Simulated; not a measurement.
# How long does HSE06 take for Ge14Si16?

The system is an interface cell of composition Ge14Si16. A run at the HSE06 level (30 atoms, 4×4×1 k mesh) needed 42 s, on one NVIDIA H100 GPU and 4 threads of an AMD EPYC 7R13 (Zen 3).

Cell: 30 atoms, edges of 4.013, 4.013 and 47.474 Å, angles of 90°, 90° and 120°. Single point with forces, populations and analysis of states, run with an electronic-structure code. Settings: plane waves to 420 eV with PAW; a 4×4×1 k mesh; no spin polarisation. HSE06 took 42 s on one NVIDIA H100 GPU and 4 threads of an AMD EPYC 7R13 (Zen 3). Result: gap 0.52 eV, largest force 0.046 eV/Å.

Another structure of this composition, at the start: 30 atoms, edges of 4.013, 4.013 and 47.190 Å, angles of 90°, 90° and 120°. Relaxation of the atoms and part of the cell, computed with an electronic-structure code. Further output: populations. Settings: plane waves to 420 eV with PAW; a 6×6×1 k mesh; no spin polarisation. PBEsol took 8.8 s on one NVIDIA H100 GPU and 4 threads of an AMD EPYC 7R13 (Zen 3). Result: gap 0.03 eV.

The HSE06 run was launched with `dft run in.yaml --threads 4 --pin off --max-ram 42750MiB --runs-dir r --events-out ev --progress --plain --backend cuda --devices 0, --max-vram 37GiB`.

Times are wall-clock times, each measured once on a shared host, where other jobs can slow it. Other jobs may have used the GPU too. The program was a development build of December 2026, and later builds may differ in speed. Gaps lie between the cell's highest filled and lowest empty level on the k mesh. The results hold for the settings shown, and need not be converged.
